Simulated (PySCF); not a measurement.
How long does B3LYP take for C3H11F3O2Si3?

C3H11F3O2Si3 (SMILES C[SiH](F)O[Si](C)(F)O[SiH](C)F) has 22 atoms, and is taken here as neutral and with spin multiplicity 1. An NMR calculation at the B3LYP/6-31G* level (188 basis functions) finished in 41 s in PySCF, on 1 thread of an Arm Neoverse V1.

Neighbour distances include: Si–F 1.61 to 1.62 Å, Si–O 1.61 to 1.62 Å, Si–C 1.88 to 1.89 Å, Si–H 1.45 Å. NMR calculation, computed with PySCF 2.14.0 (with in-house routines). Settings: 6-31G* (188 functions); density fitting. B3LYP took 41 s on 1 thread of an Arm Neoverse V1. Result: mean C shielding 192.1 ppm, mean H shielding 31.32 ppm, HOMO–LUMO gap 9.46 eV.

The geometry is the same as above. Single point, run with PySCF 2.14.0 (with in-house routines). Settings: 6-31G* (188 functions); density fitting. OLYP took 48 s on 1 thread of an Arm Neoverse V1. Result: energy −1439.52488 hartree, HOMO–LUMO gap 7.78 eV, dipole 2.06 D.

Times are wall-clock times, each measured once on a shared host, where other jobs can slow it. Results belong to these settings; their convergence is not shown here.
